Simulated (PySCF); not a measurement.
# What KT3 and PBE0 cost for C3H7F3GeSi

C3H7F3GeSi (SMILES FC(F)=C(F)[SiH2][CH2][GeH3]) has 15 atoms, and is taken here as neutral and with spin multiplicity 1. An NMR calculation at the PBE0/pcSseg-1 level (202 basis functions) took 46 s in PySCF, on 1 thread of an Arm Neoverse V1. Every run below took under a minute.

Neighbour distances include: Ge–C 1.96 Å, Si–C 1.87 to 1.89 Å, C–F 1.30 to 1.34 Å, C–C 1.34 Å. NMR calculations, run with PySCF 2.14.0 (with in-house routines). Settings: pcSseg-1 (202 functions); density fitting. Hardware for each run: 1 thread of an Arm Neoverse V1.
- KT3: 44 s; mean C shielding 90.8 ppm, mean H shielding 28.37 ppm, HOMO–LUMO gap 4.93 eV
- PBE0 (continuum solvent, tetrahydrofuran): 46 s; mean C shielding 87.4 ppm, mean H shielding 28.18 ppm, HOMO–LUMO gap 7.14 eV

No ratio is drawn from the two times, since the runs differ in settings.

Times are wall-clock times, each measured once on a shared host, where other jobs can slow it. Results belong to these settings; their convergence is not shown here.
